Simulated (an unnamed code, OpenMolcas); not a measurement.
# What PBE and CCSD(T) cost for LiHO

LiHO has 3 atoms, and is taken here with a charge of +1 and with spin multiplicity 2. A run at the CCSD(T)/def2-QZVPP level (122 basis functions) took 8.5 s in the unnamed code, on 2 threads of an AMD EPYC 7R13 (Zen 3).

Neighbour distances: Li–O 1.57 Å, O–H 0.95 Å. Single points, computed with the unnamed code. Settings: unrestricted. Hardware for each run: 2 threads of an AMD EPYC 7R13 (Zen 3).

| Method | Basis | Energy (hartree) | Correlation energy (hartree) | Wall time | Notes |
| --- | --- | --- | --- | --- | --- |
| PBE-D4 | def2-TZVPP (64 functions) | −82.96399 | – | 4.4 s |  |
| r²SCAN-D4 | def2-TZVPP (64 functions) | −83.03408 | – | 5.5 s |  |
| B3LYP-D4 | def2-TZVPP (64 functions) | −83.08209 | – | 15 s |  |
| PBE0-D4 | def2-TZVPP (64 functions) | −82.97514 | – | 7.0 s |  |
| ωB97M-V | def2-TZVPP (64 functions) | −83.04234 | – | 22 s |  |
| B2PLYP | def2-TZVPP (64 functions) | −83.02183 | – | 6.0 s | 1 frozen orbital |
| CCSD(T) | def2-QZVPP (122 functions) | −82.95618 | −0.26669 | 8.5 s | 1 frozen orbital |

No ratio to PBE-D4/def2-TZVPP is drawn for the higher levels, because of different settings or searches for a lower state. A busy host probably lengthened several of these runs.

Another geometry was used too. Neighbour distances: Li–O 1.52 Å, O–H 0.95 Å. Single points, computed with OpenMolcas 26.06. Each run used 1 thread of an Arm Neoverse V1.

| Method | Basis | Energy (hartree) | Notes |
| --- | --- | --- | --- |
| PBE | STO-3G (11 functions) | −81.81607 | unrestricted |
| r²SCAN | STO-3G (11 functions) | −81.89817 | unrestricted |
| HF | STO-3G (11 functions) | −81.57925 | unrestricted |
| M06 | aug-cc-pVTZ (115 functions) | −83.38958 | unrestricted; also forces |
| CCSD(T) | STO-3G (11 functions) | −81.61178 | 1 frozen orbital; restricted open-shell |

⟨S²⟩ of the unrestricted determinant reaches 0.99, against 0.75 for a pure spin state.

The CCSD(T)/def2-QZVPP run was launched with `dft run in.yaml --threads 2 --pin off --events-out ev --progress --plain --max-ram 32768MiB --backend cpu`.

Each time is the wall time of a single run on a shared host, where other jobs can slow it. The times of the unnamed code are those of a development build of December 2026. Unless noted, its times include a search for a lower state from other starts. Results belong to these settings; their convergence is not shown here.
